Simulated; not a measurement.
# What PBEsol and HSE06 cost for Cd16Si17P32

The system is a supercell of composition Cd16Si17P32 with a charge of +3 per cell. A run at the HSE06 level (65 atoms, 1×1×1 shifted k mesh) took 40 s, on one NVIDIA GB200 GPU and 8 threads of an Arm Neoverse V2. Every run below took under a minute.

Cell: 65 atoms, edges of 11.289, 11.289 and 10.501 Å, angles of 90°, 20.59 Å³ per atom. Single point with forces, populations and analysis of states, run with an electronic-structure code. Settings: plane waves to 420 eV with PAW; a 1×1×1 shifted k mesh; spin-polarised; symmetry off. HSE06 took 40 s on one NVIDIA GB200 GPU and 8 threads of an Arm Neoverse V2. Result: largest force 0.315 eV/Å.

At one k point in this cell, the results of HSE06 may be off.

Starting cell: 65 atoms, edges of 11.289, 11.289 and 10.501 Å, angles of 90°, 20.59 Å³ per atom. Its atoms' positions may differ from those above. Relaxation of the atoms, run with an electronic-structure code. Further output: populations. Settings: plane waves to 420 eV with PAW; a 1×1×1 shifted k mesh; spin-polarised; symmetry off. PBEsol took 11 s on one NVIDIA GB200 GPU and 8 threads of an Arm Neoverse V2. Result: gap 0.15 eV, net moment 1.00 μB.

The HSE06 run was launched with `dft run in.yaml --threads 8 --pin off --max-ram 118750MiB --runs-dir r --events-out ev --progress --plain --backend cuda --devices 0, --max-vram 170GiB`.

Times are wall-clock times, each measured once on a shared host, where other jobs can slow it. Other jobs may have used the GPU too. The times of the program are those of a development build of December 2026. With spin, its times can include a search for a lower state. Gaps lie between the cell's highest filled and lowest empty level on the k mesh. The results hold for the settings shown, and need not be converged.
